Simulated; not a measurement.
# Timings for SiO2: PBE, CCSDT(Q) and more

SiO2 has 3 atoms, and is taken here with a charge of +1 and with spin multiplicity 4, which need not be its ground state. A run at the CCSDT(Q)/cc-pVTZ level (94 basis functions) finished in 86 s, on one NVIDIA H100 GPU and 2 threads of an AMD EPYC 7R13 (Zen 3). Every run below took under five minutes.

Neighbour distances: Si–O 1.71 Å, O–O 1.34 Å. Single points, run with an electronic-structure code.

| Method | Basis | Energy (hartree) | Correlation energy (hartree) | Wall time | Hardware | Notes |
| --- | --- | --- | --- | --- | --- | --- |
| PBE | cc-pVTZ (94 functions) | −439.16551 | – | 2.4 s | 1 × NVIDIA H100 + 2 threads, AMD EPYC 7R13 (Zen 3) | unrestricted |
| r²SCAN | cc-pVTZ (94 functions) | −439.35393 | – | 3.3 s | 1 × NVIDIA H100 + 2 threads, AMD EPYC 7R13 (Zen 3) | unrestricted; also forces |
| HF | cc-pVTZ (94 functions) | −438.21091 | – | 7.0 s | 1 thread, AMD EPYC 7R13 (Zen 3) | unrestricted |
| B3LYP | cc-pVTZ (94 functions) | −439.46306 | – | 2.0 s | 1 × NVIDIA H100 + 2 threads, AMD EPYC 7R13 (Zen 3) | unrestricted |
| BHLYP | cc-pVTZ (94 functions) | −439.36356 | – | 4.3 s | 1 × NVIDIA H100 + 2 threads, AMD EPYC 7R13 (Zen 3) | unrestricted |
| PBE0 | def2-QZVPP (184 functions) | −439.18517 | – | 12 s | 1 thread, Arm Neoverse V1 | unrestricted |
| B2PLYP | cc-pVTZ (94 functions) | −439.23538 | – | 3.1 s | 1 × NVIDIA H100 + 2 threads, AMD EPYC 7R13 (Zen 3) | 7 frozen orbitals; unrestricted |
| RPA@PBE | cc-pVTZ (94 functions) | −438.98239 | −0.84316 | 11 s | 1 × NVIDIA H100 + 2 threads, AMD EPYC 7R13 (Zen 3) | 7 frozen orbitals; unrestricted |
| SC-NEVPT2(9,6) | cc-pVDZ (46 functions) | −438.53284 | – | 4.5 s | 1 thread, Arm Neoverse V1 | frozen core; restricted open-shell |
| CCSD(T) | def2-TZVPP (104 functions) | −438.74575 | −0.53146 | 15 s | 1 × NVIDIA H100 + 2 threads, AMD EPYC 7R13 (Zen 3) | 7 frozen orbitals; unrestricted |
| CCSD(T) | def2-QZVPP (184 functions) | −438.79643 | −0.56655 | 91 s | 4 threads, Arm Neoverse V1 | 7 frozen orbitals; unrestricted |
| CCSDT(Q) | cc-pVTZ (94 functions) | −438.75010 | −0.53918 | 86 s | 1 × NVIDIA H100 + 2 threads, AMD EPYC 7R13 (Zen 3) | 7 frozen orbitals; unrestricted |

No ratio to PBE/cc-pVTZ is drawn for the higher levels, because of different hardware or settings or searches for a lower state. The T1 diagnostic reaches 0.071, so coupled cluster is less dependable here than usual.

The CCSDT(Q)/cc-pVTZ run was launched with `dft run in.yaml --threads 2 --pin off --events-out ev --progress --plain --max-ram 16896MiB --backend cuda --devices 0, --max-vram 18GiB`.

Times are wall-clock times, each measured once on a shared host, where other jobs can slow it. Other jobs may have used the GPU too. The times of the program are those of a development build of December 2026. Unless noted, its times include a search for a lower state from other starts. The results hold for the settings shown, and need not be converged.
